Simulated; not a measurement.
# The cost of calculations on Si62Bi

The system is a supercell of composition Si62Bi with a charge of −1 per cell. A run at the HSE06 level (63 atoms, 1×1×1 shifted k mesh) took 48 s, on one NVIDIA H100 GPU and 4 threads of an AMD EPYC 7R13 (Zen 3). Every run below took under a minute.

Cell: 63 atoms, edges of 10.866 Å, angles of 90°, 20.36 Å³ per atom. Single point with forces, populations and analysis of states, computed with an electronic-structure code. Settings: plane waves to 420 eV with PAW; a 1×1×1 shifted k mesh; no spin polarisation; symmetry off. HSE06 took 48 s on one NVIDIA H100 GPU and 4 threads of an AMD EPYC 7R13 (Zen 3). Result: largest force 0.116 eV/Å.

At one k point in this cell, the results of HSE06 may be off.

Starting cell: 63 atoms, edges of 10.866 Å, angles of 90°, 20.36 Å³ per atom. Its atoms' positions may differ from those above. Relaxation of the atoms, computed with an electronic-structure code. Further output: populations and fields on a grid. Settings: plane waves to 420 eV with PAW; a 1×1×1 shifted k mesh; no spin polarisation; symmetry off. PBEsol took 29 s on one NVIDIA H100 GPU and 4 threads of an AMD EPYC 7R13 (Zen 3). Result: no gap.

The HSE06 run was launched with `dft run in.yaml --threads 4 --pin off --max-ram 42750MiB --runs-dir r --events-out ev --progress --plain --backend cuda --devices 0, --max-vram 37GiB`.

Each time is the wall time of a single run on a host shared with other jobs, which makes it rough. Other jobs may have used the GPU too. The program was a development build of December 2026, and later builds may differ in speed. The 1×1×1 mesh is coarse, and a denser one would cost more. Results belong to these settings; their convergence is not shown here.
